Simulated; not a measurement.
# What wPBEh and r²SCANh cost for GeSiH4SClF

GeSiH4SClF (SMILES F[SiH](Cl)[GeH2][SH]) has 9 atoms, and is taken here as neutral and with spin multiplicity 3, which need not be its ground state. A run at the r²SCANh-D3(BJ)/def2-SVP level (120 basis functions) took 17 s, on 4 threads of an Arm Neoverse V1.

Neighbour distances include: Ge–S 2.23 Å, Ge–Si 2.38 Å, Si–Cl 2.05 Å, Si–F 1.60 Å. Single point, computed with an electronic-structure code. Settings: def2-SVP (120 functions); restricted open-shell; density fitting. r²SCANh-D3(BJ) took 17 s on 4 threads of an Arm Neoverse V1. Result: energy −3326.24914 hartree.

Another geometry was used too. Neighbour distances include: Ge–S 2.14 Å, Ge–Si 2.28 Å, Si–Cl 1.97 Å, Si–F 1.53 Å. The geometry need not be a minimum. Single point with forces, run with an electronic-structure code. Settings: def2-SVPD (171 functions); unrestricted. wPBEh took 17 s on 4 threads of an Arm Neoverse V1. Result: energy −3325.66207 hartree, dipole 2.34 D.

The r²SCANh-D3(BJ)/def2-SVP run was launched with `dft run in.yaml --threads 4 --pin off --events-out ev --progress --plain --max-ram 10444MiB`.

Each time is the wall time of a single run on a host shared with other jobs, which makes it rough. The program was a development build of December 2026, and later builds may differ in speed. Unless noted, its times include a search for a lower state from other starts. Results belong to these settings; their convergence is not shown here.
